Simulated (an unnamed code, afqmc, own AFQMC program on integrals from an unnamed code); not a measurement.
# GeO2: results and run times by method

GeO2 has 3 atoms, and is taken here with a charge of +1 and with spin multiplicity 2. A run at the CCSDT(Q)/cc-pVDZ level (55 basis functions) needed 1.9 min in the unnamed code, on 1 thread of an Arm Neoverse V1.

Neighbour distances: Ge–O 1.86 Å, O–O 1.32 Å. Single points, computed with the unnamed code.

| Method | Basis | Energy (hartree) | Correlation energy (hartree) | Wall time | Hardware | Notes |
| --- | --- | --- | --- | --- | --- | --- |
| PBE | cc-pVDZ (55 functions) | −2226.52445 | – | 13 s | 1 thread, Arm Neoverse V1 | unrestricted |
| B97M-V | cc-pVDZ (55 functions) | −2226.53623 | – | 47 s | 1 thread, Arm Neoverse V1 | unrestricted |
| r²SCAN | cc-pVDZ (55 functions) | −2226.88653 | – | 34 s | 1 thread, Arm Neoverse V1 | unrestricted |
| HF | cc-pVDZ (55 functions) | −2224.64960 | – | 5.5 s | 1 thread, Arm Neoverse V1 | unrestricted |
| B3LYP | cc-pVDZ (55 functions) | −2227.01982 | – | 8.5 s | 1 thread, Arm Neoverse V1 | unrestricted |
| PBE0 | cc-pVDZ (55 functions) | −2226.55240 | – | 8.5 s | 1 thread, Arm Neoverse V1 | unrestricted |
| ωB97M-V | cc-pVDZ (55 functions) | −2226.82584 | – | 33 s | 1 thread, Arm Neoverse V1 | unrestricted |
| B2PLYP | cc-pVDZ (55 functions) | −2226.44019 | – | 9.5 s | 1 thread, Arm Neoverse V1 | 16 frozen orbitals; unrestricted |
| MP2 | cc-pVDZ (55 functions) | −2225.05302 | −0.40342 | 11 s | 1 thread, Arm Neoverse V1 | 11 frozen orbitals; unrestricted; also forces |
| RPA@PBE | cc-pVDZ (55 functions) | −2225.23753 | −0.66049 | 17 s | 1 thread, Arm Neoverse V1 | 16 frozen orbitals; unrestricted |
| CCSD(T) | cc-pVDZ (55 functions) | −2225.07700 | −0.42741 | 42 s | 1 thread, Arm Neoverse V1 | 16 frozen orbitals; unrestricted |
| CCSD(T) | def2-TZVPP (110 functions) | −2225.27138 | −0.53275 | 1.8 min | 1 thread, Intel Xeon 6975P-C (Granite Rapids) | 16 frozen orbitals; unrestricted |
| CCSD(T) | def2-TZVPP (110 functions) | −2225.27140 | −0.53913 | 16 s | 1 × NVIDIA H100 + 2 threads, AMD EPYC 7R13 (Zen 3) | 16 frozen orbitals; restricted open-shell |
| CCSDT(Q) | cc-pVDZ (55 functions) | −2225.08072 | −0.43112 | 1.9 min | 1 thread, Arm Neoverse V1 | 16 frozen orbitals; unrestricted |

No ratio to PBE/cc-pVDZ is drawn for the higher levels, because of different hardware or settings or searches for a lower state. CCSDT(Q)/cc-pVDZ lies 3.72 millihartree below CCSD(T)/cc-pVDZ.

The geometry is the same as above. Single point, run with afqmc (an in-house AFQMC program). Settings: cc-pVDZ (55 functions); unrestricted; 15 correlated electrons; integrals made beforehand. AFQMC/CISD (phaseless, with the CISD trial state; statistical error 1.28 millihartree) result: energy −2225.07867 hartree.

The CCSDT(Q)/cc-pVDZ run was launched with `dft run in.yaml --threads 1 --pin off --events-out ev --progress --plain --max-ram 2393MiB`.

Times are wall-clock times, each measured once on a shared host, where other jobs can slow it. Other jobs may have used the GPU too. The unnamed code was a development build of December 2026, and later builds may differ in speed. Unless noted, its times include a search for a lower state from other starts. Results belong to these settings; their convergence is not shown here.
